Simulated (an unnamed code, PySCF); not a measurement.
# The cost of calculations on C4H5ClO2Si

C4H5ClO2Si (SMILES [SiH3]Oc1ccc(Cl)o1) has 13 atoms, and is taken here as neutral and with spin multiplicity 1. An NMR calculation at the PBE0/pcSseg-1 level (175 basis functions) finished in PySCF.

Neighbour distances include: C–Cl 1.70 Å, Si–O 1.65 Å, C–O 1.32 to 1.36 Å, C–C 1.36 to 1.42 Å. Single points, computed with the unnamed code. Each run used 2 threads of an AMD EPYC 9R45 (Zen 5).

| Method | Basis | Energy (hartree) | Wall time | Notes |
| --- | --- | --- | --- | --- |
| r²SCAN-D4 | def2-SVP (145 functions) | −1054.88449 | 1.5 s | no search from other starts |
| HF | STO-3G (53 functions) | −1040.39349 | 0.24 s |  |

No cost ratio is given, since the runs differ in settings.

Neighbour distances include: C–Cl 1.70 Å, Si–O 1.65 Å, C–O 1.32 to 1.36 Å, C–C 1.36 to 1.42 Å. NMR calculation with field gradients and fields on a grid, run with PySCF 2.14.0 (with in-house routines). Settings: pcSseg-1 (175 functions); density fitting; PBE0. Result: mean C shielding 60.7 ppm, mean H shielding 26.30 ppm, HOMO–LUMO gap 6.07 eV.

The r²SCAN-D4/def2-SVP run was launched with `dft run input.yaml --threads 2 --pin off --max-ram 5220MiB --events-out events.jsonl --progress --plain --runs-dir runs`.

Times are wall-clock times, each measured once on a shared host, where other jobs can slow it. The times of the unnamed code are those of a development build of December 2026. Unless noted, its times include a search for a lower state from other starts. Results belong to these settings; their convergence is not shown here.
